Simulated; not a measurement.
# AlBH2F2 at 6 levels of theory: results, times and hardware

AlBH2F2 has 6 atoms, and is taken here as neutral and with spin multiplicity 1. A run at the CCSD(T)/def2-TZVPP level (163 basis functions) finished in 31 s, on 2 threads of an Intel Xeon Platinum 8259CL (Cascade Lake). Every run below took under a minute.

Neighbour distances: Al–F 1.65 Å, Al–B 2.11 Å, B–H 1.20 Å. Single points, computed with an electronic-structure code. Settings: def2-TZVPP (163 functions). Each run used 2 threads of an Intel Xeon Platinum 8259CL (Cascade Lake).

| Method | Energy (hartree) | Correlation energy (hartree) | HOMO–LUMO gap (eV) | Wall time | Notes |
| --- | --- | --- | --- | --- | --- |
| PBE-D4 | −468.01085 | – | – | 2.5 s |  |
| r²SCAN-D4 | −468.25716 | – | – | 4.2 s |  |
| B3LYP-D4 | −468.42323 | – | – | 3.4 s |  |
| PBE0-D4 | −468.04118 | – | 5.76 | 3.1 s |  |
| ωB97M-V | −468.30691 | – | – | 8.5 s |  |
| CCSD(T) | −467.58511 | −0.70967 | – | 31 s | 8 frozen orbitals |

With matching settings and hardware, r²SCAN-D4 took about 1.7 times as long as PBE-D4, ωB97M-V about 3.5 times and CCSD(T) about 13 times.

The CCSD(T) run was launched with `dft run in.yaml --threads 2 --pin off --events-out ev --progress --plain --max-ram 4352MiB`.

Each time is the wall time of a single run on a shared host, where other jobs can slow it. The times of the program are those of a development build of December 2026. Unless noted, its times include a search for a lower state from other starts. Results belong to these settings; their convergence is not shown here.
